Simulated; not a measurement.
The cost of calculations on C5H6F2NS

C5H6F2NS (SMILES C[n+]1csc(C(F)F)c1) has 15 atoms, and is taken here with a charge of +1 and with spin multiplicity 1. A run at the CCSD(T)/def2-SVP level (160 basis functions) needed 1.9 min, on 4 threads of an Arm Neoverse N1. Every run below took under five minutes.

Neighbour distances include: C–S 1.69 to 1.74 Å, C–F 1.35 Å, C–N 1.33 to 1.48 Å, C–C 1.36 to 1.51 Å. Single points, run with an electronic-structure code. Hardware for each run: 4 threads of an Arm Neoverse N1.

Method   Basis                       Energy (hartree)  Correlation energy (hartree)  Wall time  Notes
MP2      def2-TZVPP (374 functions)  −845.29838        −1.66220                      22 s       13 frozen orbitals
CCSD(T)  def2-SVP (160 functions)    −844.38586        −1.41797                      1.9 min    13 frozen orbitals

No ratio is drawn from the two times, since the runs differ in settings.

Another geometry was used too. Neighbour distances include: C–S 1.69 to 1.73 Å, C–F 1.35 Å, C–N 1.32 to 1.44 Å, C–C 1.36 to 1.51 Å. Single point, computed with an electronic-structure code. Settings: def2-SVP (160 functions); no search from other starts. r²SCAN-D4 took 3.9 s on 4 threads of an Arm Neoverse N1. Result: energy −845.79764 hartree.

The CCSD(T)/def2-SVP run was launched with:
    dft run input.yaml --threads 4 --pin off --max-ram 7830MiB --events-out events.jsonl --progress --plain --runs-dir runs

Each time is the wall time of a single run on a shared host, where other jobs can slow it. The times of the program are those of a development build of December 2026. Unless noted, its times include a search for a lower state from other starts. Results belong to these settings; their convergence is not shown here.
